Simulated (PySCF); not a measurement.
# What PBE0 and B3LYP cost for C8H5F3

C8H5F3 (SMILES C=C1C=CC(C(F)=C(F)F)=C1) has 16 atoms, and is taken here as neutral and with spin multiplicity 1. A TDDFT calculation at the B3LYP/def2-SVPD level (269 basis functions) needed 2.0 min in PySCF, on 1 thread of an Arm Neoverse N1.

Neighbour distances: C–F 1.31 to 1.34 Å, C–C 1.34 to 1.48 Å, C–H 1.09 Å. TDDFT calculation with polarisability, computed with PySCF 2.14.0 (with in-house routines). Settings: def2-SVPD (269 functions); density fitting; continuum solvent, cyclohexane. B3LYP (6 singlets) took 2.0 min on 1 thread of an Arm Neoverse N1. Result: lowest singlet excitation 3.06 eV, HOMO–LUMO gap 3.66 eV.

The geometry is the same as above. NMR calculation, computed with PySCF 2.14.0 (with in-house routines). Settings: pcSseg-1 (212 functions); density fitting; continuum solvent, water. PBE0 took 70 s on 1 thread of an Arm Neoverse N1. Result: mean C shielding 43.3 ppm, mean H shielding 24.50 ppm, HOMO–LUMO gap 4.04 eV.

Each time is the wall time of a single run on a shared host, where other jobs can slow it. The results hold for the settings shown, and need not be converged.
